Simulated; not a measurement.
Timings for Ga3H4: PBE, PBE0 and more

Ga3H4 has 7 atoms, and is taken here with a charge of −1 and with spin multiplicity 3, which need not be its ground state. A run at the PBE0-D4/def2-TZVPD level (198 basis functions) needed 6.0 s, on 4 threads of an Arm Neoverse V2. Every run below took under ten seconds.

Neighbour distances: Ga–Ga 2.46 to 2.67 Å, Ga–H 1.57 to 1.80 Å. Single points, run with an electronic-structure code. Settings: def2-TZVPD (198 functions); unrestricted; no search from other starts. Each one ran with 4 threads of an Arm Neoverse V2.

Method     Energy (hartree)  Wall time  Notes
PBE-D4     −5776.10706       3.8 s      started from an earlier run
r²SCAN-D4  −5776.95203       9.5 s      started from an earlier run
PBE0-D4    −5776.22253       6.0 s

No ratio to PBE-D4 is drawn for r²SCAN-D4 or PBE0-D4, because of different settings or a start from an earlier run. The highest filled level lies above zero in at least one run, where the extra charge is then held only by the finite basis.

The PBE0-D4 run was launched with:
    dft run in.yaml --threads 4 --pin off --events-out ev --progress --plain --max-ram 4787MiB

Times are wall-clock times, each measured once on a host shared with other jobs, which makes it rough. The times of the program are those of a development build of December 2026. Results belong to these settings; their convergence is not shown here.
